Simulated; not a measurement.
# C4H13BO at 3 levels of theory: results, times and hardware

C4H13BO (SMILES C[BH2-][OH+]C(C)C) has 19 atoms, and is taken here as neutral and with spin multiplicity 1. A run at the CCSD(T)/def2-SVP level (149 basis functions) took 65 s, on 2 threads of an Arm Neoverse V1. Every run below took under five minutes.

Neighbour distances include: C–O 1.45 Å, B–O 1.67 Å, C–C 1.51 Å, B–C 1.60 Å. Single points, computed with an electronic-structure code. Each one ran with 2 threads of an Arm Neoverse V1.

| Method | Basis | Energy (hartree) | Correlation energy (hartree) | Wall time | Notes |
| --- | --- | --- | --- | --- | --- |
| MP2 | def2-TZVPP (368 functions) | −259.75872 | −1.08386 | 18 s | 6 frozen orbitals |
| CCSD(T) | def2-SVP (149 functions) | −259.37292 | −0.98744 | 65 s | 6 frozen orbitals |

No cost ratio is given, since the runs differ in settings.

Another geometry was used too. Neighbour distances include: C–O 1.43 Å, B–O 1.67 Å, C–C 1.52 to 1.53 Å, B–C 1.62 Å. Single point, computed with an electronic-structure code. Settings: def2-SVP (149 functions); no search from other starts. r²SCAN-D4 took 3.6 s on 2 threads of an Arm Neoverse V1. Result: energy −259.96014 hartree, HOMO–LUMO gap 6.83 eV.

The CCSD(T)/def2-SVP run was launched with `dft run input.yaml --threads 2 --pin off --max-ram 6090MiB --events-out events.jsonl --progress --plain --runs-dir runs`.

Times are wall-clock times, each measured once on a shared host, where other jobs can slow it. The program was a development build of December 2026, and later builds may differ in speed. Unless noted, its times include a search for a lower state from other starts. Results belong to these settings; their convergence is not shown here.
